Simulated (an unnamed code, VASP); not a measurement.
# The cost of calculations on KBr

The system is a crystal of composition KBr. A run at the G₀W₀@PBE level (4 atoms, 6×6×2 k mesh) needed 3.7 min in the unnamed code, on one NVIDIA H100 GPU and 2 threads of an AMD EPYC 7R13 (Zen 3).

Cell: 4 atoms, space group P6_3/mmc, edges of 5.619, 5.619 and 6.554 Å, angles of 90°, 90° and 120°, 44.79 Å³ per atom. Single points, run with the unnamed code. Settings: no spin polarisation.

| Method | Basis | k mesh | Gap (eV) | Pressure (GPa) | Wall time | Hardware | Notes |
| --- | --- | --- | --- | --- | --- | --- | --- |
| PBE | PAW, 420 eV | 6×6×4 | 4.19 | 0.4 | 6.2 s | 2 threads, Arm Neoverse V1 | also forces, stress and bands on a path |
| r²SCAN | PAW, 500 eV | 6×6×4 | 4.76 | 0.0 | 5.3 s | 4 threads, Arm Neoverse N1 | also forces and stress |
| HSE06 | PAW, 420 eV | 6×6×2 | 5.30 | 0.2 | 61 s | 4 threads, Arm Neoverse V1 | also forces, stress and bands on a path |
| HSE06 | PAW, 420 eV | 6×6×4 | 5.30 | 0.2 | 6.9 min | 2 threads, Arm Neoverse V1 | also forces, stress and bands on a path |
| PBE0 | PAW, 420 eV | 6×6×4 | 6.02 | 0.2 | 6.8 min | 2 threads, Arm Neoverse V1 | also forces, stress and bands on a path |
| G₀W₀@HSE06 | PAW, 420 eV | 6×6×2 | 7.45 | – | 2.7 min | 1 × NVIDIA H100 + 2 threads, AMD EPYC 7R13 (Zen 3) | 982 empty bands; screening to 180 eV; contour deformation |
| G₀W₀@PBE | PAW, 420 eV | 6×6×2 | 6.98 | – | 3.7 min | 1 × NVIDIA H100 + 2 threads, AMD EPYC 7R13 (Zen 3) | 1906 empty bands; screening to 260 eV; contour deformation |
| G₀W₀@PBE0 | PAW, 420 eV | 6×6×2 | 7.67 | – | 2.4 min | 1 × NVIDIA H100 + 2 threads, AMD EPYC 7R13 (Zen 3) | 982 empty bands; screening to 180 eV; contour deformation |

No ratio to PBE is drawn for the higher levels, since the runs differ in hardware or settings. The gap is 1.11 eV wider with HSE06 (6×6×4 mesh) than with PBE. The 7.45 eV of G₀W₀@HSE06 is a quasiparticle gap; its starting point has 5.30 eV.

Starting cell: 4 atoms, space group P6_3/mmc, edges of 4.642, 4.642 and 8.108 Å, angles of 90°, 90° and 120°, 37.83 Å³ per atom. Relaxations of cell and atoms, computed with VASP 6.6.1. Settings: plane waves to 600 eV with PAW (Br, K_sv); a 6×6×4 k mesh; no spin polarisation.

| Method | Relaxed volume (Å³/atom) | Gap (eV) |
| --- | --- | --- |
| PBEsol | 35.34 | 4.25 |
| r²SCAN | 36.19 | 4.99 |

The cell relaxes to 36.19 Å³ per atom with r²SCAN, against 35.34 with PBEsol.

Each step of the r²SCAN (VASP) run was launched with `mpirun -np 1 vasp_std > vasp.out`.

Each time is the wall time of a single run on a shared host, where other jobs can slow it. Other jobs may have used the GPU too. The times of the unnamed code are those of a development build of December 2026. Gaps are read on the k mesh, which can miss the band edges. The results hold for the settings shown, and need not be converged.
